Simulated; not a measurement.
# What PBE and HSE06 cost for Cd16Te15Se

The system is a supercell of composition Cd16Te15Se. A run at the HSE06 level (32 atoms, 1×1×1 shifted k mesh) took 26 s, on one NVIDIA H100 GPU and 2 threads of an AMD EPYC 7R13 (Zen 3), building on an earlier run.

Cell: 32 atoms, edges of 11.356 Å, angles of 109.5°, 35.23 Å³ per atom. Single points with forces, computed with an electronic-structure code. Settings: a 1×1×1 shifted k mesh; no spin polarisation. Hardware for each run: one NVIDIA H100 GPU and 2 threads of an AMD EPYC 7R13 (Zen 3).

| Method | Basis | Gap (eV) | Largest force (eV/Å) | Wall time | Notes |
| --- | --- | --- | --- | --- | --- |
| PBE | PAW (an earlier set), 550 eV | 2.09 | 0.014 | 6.3 s |  |
| r²SCAN | PAW (an earlier set), 500 eV | 2.50 | 0.032 | 14 s |  |
| HSE06 | PAW (an earlier set), 420 eV | – | 0.018 | 26 s | started from an earlier run; also populations and analysis of states |

No ratio to PBE is drawn for r²SCAN or HSE06, since the runs differ in settings. At one k point in this cell, the results of HSE06 may be off.

Each time is the wall time of a single run on a shared host, where other jobs can slow it. Other jobs may have used the GPU too. The program was a development build of December 2026, and later builds may differ in speed. Gaps lie between the cell's highest filled and lowest empty level on the k mesh. Results belong to these settings; their convergence is not shown here.
